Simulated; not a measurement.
# TiHg at 3 levels of theory: results, times and hardware

The system is a crystal of composition TiHg. A relaxation of cell and atoms at the r²SCAN level (2 atoms, 12×12×10 k mesh) finished in 63 s, on 1 thread of an Arm Neoverse V1.

Starting cell: 2 atoms, space group P4/mmm, edges of 3.009, 3.009 and 4.041 Å, angles of 90°, 18.29 Å³ per atom. Relaxations of cell and atoms, computed with an electronic-structure code. Settings: no spin polarisation.

| Method | Basis | k mesh | Relaxed volume (Å³/atom) | Gap (eV) | Wall time | Hardware | Notes |
| --- | --- | --- | --- | --- | --- | --- | --- |
| PBE | all-electron LAPW | 9×9×7 | 18.76 | none | 89 s | 1 thread, Arm Neoverse V1 |  |
| PBEsol | all-electron LAPW | 9×9×7 | 17.87 | none | 78 s | 1 thread, Arm Neoverse V1 |  |
| r²SCAN | PAW, 500 eV | 12×12×10 | 18.33 | none | 63 s | 1 thread, Arm Neoverse V1 |  |
| r²SCAN | PAW, 500 eV | 18×18×14 | 18.31 | none | 1.7 min | 1 thread, Intel Xeon 6975P-C (Granite Rapids) | also fields on a grid |

No ratio to PBE is drawn for r²SCAN (12×12×10 mesh) or r²SCAN (18×18×14 mesh), since the runs differ in hardware or settings.

The r²SCAN (12×12×10 mesh) run was launched with `dft run input.yaml --threads 1 --pin off --max-ram 3072MiB --backend cpu --events-out ev --progress --plain --runs-dir out`.

Times are wall-clock times, each measured once on a shared host, where other jobs can slow it. The program was a development build of December 2026, and later builds may differ in speed. The results hold for the settings shown, and need not be converged.
